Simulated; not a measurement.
# C3H4F2N2Si: results and run times by method

C3H4F2N2Si (SMILES N#CC(F)=C[SiH](N)F) has 12 atoms, and is taken here as neutral and with spin multiplicity 1. A run at the CCSD(T)/def2-SVP level (136 basis functions) needed 20 s, on 4 threads of an Arm Neoverse V2. Every run below took under a minute.

Neighbour distances include: Si–F 1.63 Å, Si–N 1.70 Å, Si–C 1.87 Å, C–F 1.33 Å. Single points, computed with an electronic-structure code. Each one ran with 4 threads of an Arm Neoverse V2.

| Method | Basis | Energy (hartree) | Correlation energy (hartree) | HOMO–LUMO gap (eV) | Dipole (D) | Wall time | Notes |
| --- | --- | --- | --- | --- | --- | --- | --- |
| PBE0 | def2-SVPD (202 functions) | −714.49897 | – | 6.09 | 2.09 | 4.2 s | also forces |
| MP2 | def2-TZVPP (315 functions) | −714.37401 | −1.47141 | – | – | 6.9 s | 12 frozen orbitals |
| CCSD(T) | def2-SVP (136 functions) | −713.51413 | −1.23974 | – | – | 20 s | 12 frozen orbitals |

No ratio to PBE0/def2-SVPD is drawn for MP2/def2-TZVPP or CCSD(T)/def2-SVP, since the runs differ in settings.

Another geometry was used too. Neighbour distances include: Si–F 1.61 Å, Si–N 1.71 Å, Si–C 1.88 Å, C–F 1.35 Å. Single point, computed with an electronic-structure code. Settings: def2-SVP (136 functions); no search from other starts. r²SCAN-D4 took 1.7 s on 4 threads of an Arm Neoverse V2. Result: energy −714.79616 hartree.

The CCSD(T)/def2-SVP run was launched with `dft run input.yaml --threads 4 --pin off --max-ram 7830MiB --events-out events.jsonl --progress --plain --runs-dir runs`.

Times are wall-clock times, each measured once on a host shared with other jobs, which makes it rough. The times of the program are those of a development build of December 2026. Unless noted, its times include a search for a lower state from other starts. Results belong to these settings; their convergence is not shown here.
